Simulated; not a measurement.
# What PBE and r²SCAN cost for CaGe2N2

The system is a crystal of composition CaGe2N2. A run at the r²SCAN level (10 atoms, 8×4×12 k mesh) finished in 3.1 min, on 1 thread of an Intel Xeon at 2.5 GHz (Skylake/Cascade Lake).

Cell: 10 atoms, space group Pnnm, edges of 4.956, 9.774 and 3.073 Å, angles of 90°, 14.88 Å³ per atom. Single points, computed with an electronic-structure code. Settings: an 8×4×12 k mesh; no spin polarisation. Each run used 1 thread of an Intel Xeon at 2.5 GHz (Skylake/Cascade Lake).

| Method | Basis | Gap (eV) | Pressure (GPa) | Largest force (eV/Å) | Wall time | Notes |
| --- | --- | --- | --- | --- | --- | --- |
| PBE | PAW, 420 eV | 0.58 | – | – | 1.8 min | started from an earlier run; also analysis of states |
| r²SCAN | PAW, 500 eV | 0.81 | −3.3 | 0.367 | 3.1 min | also forces and stress |

No ratio is drawn from the two times, since the runs differ in settings.

The r²SCAN run was launched with `dft run input.yaml --threads 1 --pin off --max-ram 2560MiB --backend cpu --events-out ev --progress --plain --runs-dir out`.

Each time is the wall time of a single run on a host shared with other jobs, which makes it rough. The times of the program are those of a development build of December 2026. Gaps are read on the k mesh, which can miss the band edges. Results belong to these settings; their convergence is not shown here.
